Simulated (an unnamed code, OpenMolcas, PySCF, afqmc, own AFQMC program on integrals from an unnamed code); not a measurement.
# How long does CCSDT(Q) take for InHCl2?

InHCl2 has 4 atoms, and is taken here as neutral and with spin multiplicity 1. A run at the CCSDT(Q)/def2-SVP level (67 basis functions) took 23 s in the unnamed code, on 1 thread of an Intel Xeon 6975P-C (Granite Rapids).

Neighbour distances: In–Cl 2.31 Å, In–H 1.69 Å. Single points, computed with the unnamed code. Settings: core potential.

| Method | Basis | Energy (hartree) | Correlation energy (hartree) | HOMO–LUMO gap (eV) | Dipole (D) | Wall time | Hardware | Notes |
| --- | --- | --- | --- | --- | --- | --- | --- | --- |
| PBE | def2-SVP (67 functions) | −1110.54810 | – | 4.83 | – | 0.63 s | 1 thread, Intel Xeon 6975P-C (Granite Rapids) |  |
| B97M-V | def2-SVP (67 functions) | −1110.69872 | – | – | – | 2.6 s | 1 thread, Intel Xeon 6975P-C (Granite Rapids) |  |
| r²SCAN | def2-SVP (67 functions) | −1110.94545 | – | – | 2.51 | 1.7 s | 1 thread, Intel Xeon 6975P-C (Granite Rapids) | also forces |
| HF | def2-SVP (67 functions) | −1108.59951 | – | 12.71 | – | 0.39 s | 1 thread, Intel Xeon 6975P-C (Granite Rapids) | no search from other starts |
| B3LYP | def2-SVP (67 functions) | −1111.02334 | – | – | – | 1.0 s | 1 thread, Intel Xeon 6975P-C (Granite Rapids) |  |
| HSE06 | def2-SVP (67 functions) | −1110.61101 | – | – | – | 1.2 s | 1 thread, Intel Xeon 6975P-C (Granite Rapids) |  |
| ωB97M-V | def2-SVP (67 functions) | −1110.83547 | – | 10.77 | 2.48 | 4.6 s | 1 thread, Intel Xeon 6975P-C (Granite Rapids) | also forces |
| B2PLYP | def2-SVP (67 functions) | −1110.34824 | – | – | – | 1.5 s | 1 thread, Intel Xeon 6975P-C (Granite Rapids) | 19 frozen orbitals |
| MP2 | def2-SVP (67 functions) | −1108.91591 | −0.31640 | – | – | 0.63 s | 1 thread, Intel Xeon 6975P-C (Granite Rapids) | 19 frozen orbitals; unrestricted |
| RPA@PBE | def2-SVP (67 functions) | −1109.09471 | −0.53380 | – | – | 1.3 s | 1 thread, Intel Xeon 6975P-C (Granite Rapids) | 19 frozen orbitals |
| BCCD | def2-SVP (67 functions) | −1108.94752 | −0.34801 | – | – | 0.87 s | 1 thread, Intel Xeon 6975P-C (Granite Rapids) | 19 frozen orbitals |
| CCSD(T) | def2-TZVPP (148 functions) | −1109.42541 | −0.50096 | – | – | 1.8 s | 1 × NVIDIA H100 + 1 thread, AMD EPYC 7R13 (Zen 3) | 19 frozen orbitals |
| BCCD(T) | def2-SVP (67 functions) | −1108.95474 | −0.35523 | – | – | 0.96 s | 1 thread, Intel Xeon 6975P-C (Granite Rapids) | 19 frozen orbitals |
| CCSDT(Q) | def2-SVP (67 functions) | −1108.95609 | −0.35656 | – | – | 23 s | 1 thread, Intel Xeon 6975P-C (Granite Rapids) | 19 frozen orbitals |

At the same numerical settings on the same kind of machine, B2PLYP/def2-SVP took about 0.59 times as long as B97M-V/def2-SVP, RPA@PBE/def2-SVP about 0.49 times and CCSDT(Q)/def2-SVP about 9.0 times. A ratio under one can come from fewer iterations or a quieter host. No ratio to B97M-V/def2-SVP is drawn for some of the others, because of different hardware or settings or a very short run.

The geometry is the same as above. Single points, run with afqmc (an in-house AFQMC program). Settings: 18 correlated electrons; integrals made beforehand.

| Method | Basis | Energy (hartree) | Hardware | Notes |
| --- | --- | --- | --- | --- |
| AFQMC/HF | def2-SVP (67 functions) | −1108.96204 | 1 thread, Arm Neoverse V2 | phaseless, with the HF trial state; statistical error 1.63 millihartree |
| AFQMC/HF | def2-TZVP (130 functions) | −1109.41978 | 1 × NVIDIA H100 + 2 threads, AMD EPYC 7R13 (Zen 3) | phaseless, with the HF trial state; statistical error 1.27 millihartree |

Another geometry was used too. Neighbour distances: In–Cl 2.29 Å, In–H 1.71 Å. Single points, run with OpenMolcas 26.06. Settings: def2-SVPD (94 functions); core potential. Hardware for each run: 1 thread of an Arm Neoverse V2.

| Method | Energy (hartree) | Correlation energy (hartree) | HOMO–LUMO gap (eV) | Dipole (D) | Notes |
| --- | --- | --- | --- | --- | --- |
| PBE | −1110.56242 | – | 4.96 | 2.27 | also forces |
| r²SCAN | −1110.95731 | – | 5.59 | 2.37 | also forces |
| HF | −1108.61290 | – | 12.74 | 2.52 | also forces |
| B3LYP | −1111.03835 | – | 6.51 | 2.35 | also forces |
| B2PLYP | −1110.38370 | – | – | – | 14 frozen orbitals |
| MP2 | −1108.98942 | −0.37652 | – | – | 14 frozen orbitals |

Neighbour distances: In–Cl 2.31 Å, In–H 1.69 Å. Single points, computed with PySCF 2.14.0. Settings: def2-TZVPP (148 functions); density fitting; core potential. Hardware for each run: 1 thread of an Intel Xeon Platinum 8488C (Sapphire Rapids).

| Method | Energy (hartree) | Correlation energy (hartree) | HOMO–LUMO gap (eV) | Dipole (D) | Notes |
| --- | --- | --- | --- | --- | --- |
| PBE-D4 | −1110.88481 | – | 4.87 | 2.39 |  |
| r²SCAN-D4 | −1111.27157 | – | 5.48 | 2.53 |  |
| PBE0-D4 | −1110.95923 | – | 6.97 | 2.55 |  |
| PBE-QIDH | −1110.58597 | – | – | – | 14 frozen orbitals |
| MP2 | −1109.57818 | −0.65385 | – | – | 14 frozen orbitals |
| CCSD(T) | −1109.63398 | −0.70965 | – | – | 14 frozen orbitals |

MP2 gives 92 % of the correlation energy of CCSD(T).

The CCSDT(Q)/def2-SVP run was launched with `dft run in.yaml --threads 1 --pin off --events-out ev --progress --plain --max-ram 2393MiB`.

Each time is the wall time of a single run on a host shared with other jobs, which makes it rough. Other jobs may have used the GPU too. The unnamed code was a development build of December 2026, and later builds may differ in speed. Unless noted, its times include a search for a lower state from other starts. Results belong to these settings; their convergence is not shown here.
